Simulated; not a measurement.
# C4H3FOS: results and run times by method

C4H3FOS (SMILES Oc1cscc1F) has 10 atoms, and is taken here as neutral and with spin multiplicity 1. A run at the CCSD(T)/def2-SVP level (117 basis functions) needed 10 s, on 2 threads of an Intel Xeon 6975P-C (Granite Rapids). Every run below took under a minute.

Neighbour distances include: C–S 1.73 to 1.74 Å, C–F 1.35 Å, C–O 1.36 Å, C–C 1.38 to 1.44 Å. Single points, run with an electronic-structure code. Hardware for each run: 2 threads of an Intel Xeon 6975P-C (Granite Rapids).

| Method | Basis | Energy (hartree) | Correlation energy (hartree) | HOMO–LUMO gap (eV) | Dipole (D) | Wall time | Notes |
| --- | --- | --- | --- | --- | --- | --- | --- |
| PBE0 | def2-SVPD (177 functions) | −726.62641 | – | 6.01 | 0.54 | 3.6 s | also forces |
| MP2 | def2-TZVPP (270 functions) | −726.43915 | −1.28566 | – | – | 6.0 s | 11 frozen orbitals |
| CCSD(T) | def2-SVP (117 functions) | −725.70952 | −1.08752 | – | – | 10 s | 11 frozen orbitals |

No ratio to PBE0/def2-SVPD is drawn for MP2/def2-TZVPP or CCSD(T)/def2-SVP, since the runs differ in settings.

Another geometry was used too. Neighbour distances include: C–S 1.71 to 1.72 Å, C–F 1.35 Å, C–O 1.35 Å, C–C 1.36 to 1.42 Å. Single point, computed with an electronic-structure code. Settings: def2-SVP (117 functions); no search from other starts. r²SCAN-D4 took 1.2 s on 2 threads of an Intel Xeon 6975P-C (Granite Rapids). Result: energy −726.89638 hartree, HOMO–LUMO gap 4.56 eV.

The CCSD(T)/def2-SVP run was launched with `dft run input.yaml --threads 2 --pin off --max-ram 5220MiB --events-out events.jsonl --progress --plain --runs-dir runs`.

Each time is the wall time of a single run on a shared host, where other jobs can slow it. The program was a development build of December 2026, and later builds may differ in speed. Unless noted, its times include a search for a lower state from other starts. Results belong to these settings; their convergence is not shown here.
